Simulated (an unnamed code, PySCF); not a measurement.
# What LDA and CCSD(T) cost for CH3FInNO

CH3FInNO (SMILES [NH2][In]([F])[CH]=O) has 8 atoms, and is taken here as neutral and with spin multiplicity 1. A run at the CCSD(T)/def2-TZVPP level (216 basis functions) finished in 1.8 min in the unnamed code, on 4 threads of an AMD EPYC 7B13 (Zen 3).

Neighbour distances include: In–F 1.97 Å, In–N 2.00 Å, In–C 2.21 Å, C–O 1.19 Å. Single points, run with the unnamed code. Settings: core potential. Each one ran with 4 threads of an AMD EPYC 7B13 (Zen 3).

| Method | Basis | Energy (hartree) | Correlation energy (hartree) | HOMO–LUMO gap (eV) | Dipole (D) | Wall time | Notes |
| --- | --- | --- | --- | --- | --- | --- | --- |
| LDA | def2-TZVPP (216 functions) | −457.69970 | – | 2.40 | – | 1.0 s |  |
| BLYP-D4 | def2-TZVPP (216 functions) | −459.92403 | – | 2.52 | – | 1.4 s |  |
| B97M-V | def2-TZVPP (216 functions) | −459.92452 | – | 3.00 | – | 5.5 s |  |
| r²SCAN-D4 | def2-TZVPP (216 functions) | −459.93575 | – | 2.89 | 1.88 | 2.8 s | also forces |
| HSE06-D4 | def2-TZVPP (216 functions) | −459.69538 | – | 4.01 | – | 2.4 s |  |
| PBE0-D4 | def2-TZVPP (216 functions) | −459.70894 | – | 4.79 | – | 2.1 s |  |
| r²SCANh-D4 | def2-TZVPP (216 functions) | −459.90282 | – | 3.76 | – | 3.2 s |  |
| B2PLYP | def2-TZVPP (216 functions) | −459.60618 | – | – | – | 4.4 s | 8 frozen orbitals |
| MP2 | def2-QZVPP (400 functions) | −459.10486 | −1.39329 | – | – | 13 s | 8 frozen orbitals |
| RPA@PBE | def2-TZVPP (216 functions) | −459.32377 | −1.70665 | – | – | 5.5 s | 8 frozen orbitals |
| CCSD(T) | def2-TZVPP (216 functions) | −458.87888 | −1.18187 | – | – | 1.8 min | 8 frozen orbitals |

With matching settings and hardware, B2PLYP/def2-TZVPP took about 4.4 times as long as LDA/def2-TZVPP, RPA@PBE/def2-TZVPP about 5.5 times and CCSD(T)/def2-TZVPP about 110 times. No ratio to LDA/def2-TZVPP is drawn for r²SCAN-D4/def2-TZVPP or MP2/def2-QZVPP, since the runs differ in settings.

Another geometry was used too. Neighbour distances include: In–F 2.01 Å, In–N 2.10 Å, In–C 2.33 Å, C–O 1.18 Å. Single points, run with PySCF 2.14.0. Settings: def2-SVP (97 functions); core potential.

| Method | Energy (hartree) | Correlation energy (hartree) | HOMO–LUMO gap (eV) | Dipole (D) | Notes |
| --- | --- | --- | --- | --- | --- |
| BLYP | −459.55568 | – | 2.51 | 2.04 |  |
| HF | −457.33701 | – | 10.44 | 2.74 | also forces |
| PBE0 | −459.35419 | – | 4.66 | 2.24 | also forces |
| MP2 | −458.09497 | −0.75796 | – | – | 8 frozen orbitals; also forces |

The CCSD(T)/def2-TZVPP run was launched with `dft run in.yaml --threads 4 --pin off --events-out ev --progress --plain --max-ram 10444MiB`.

Times are wall-clock times, each measured once on a shared host, where other jobs can slow it. The times of the unnamed code are those of a development build of December 2026. Unless noted, its times include a search for a lower state from other starts. Results belong to these settings; their convergence is not shown here.
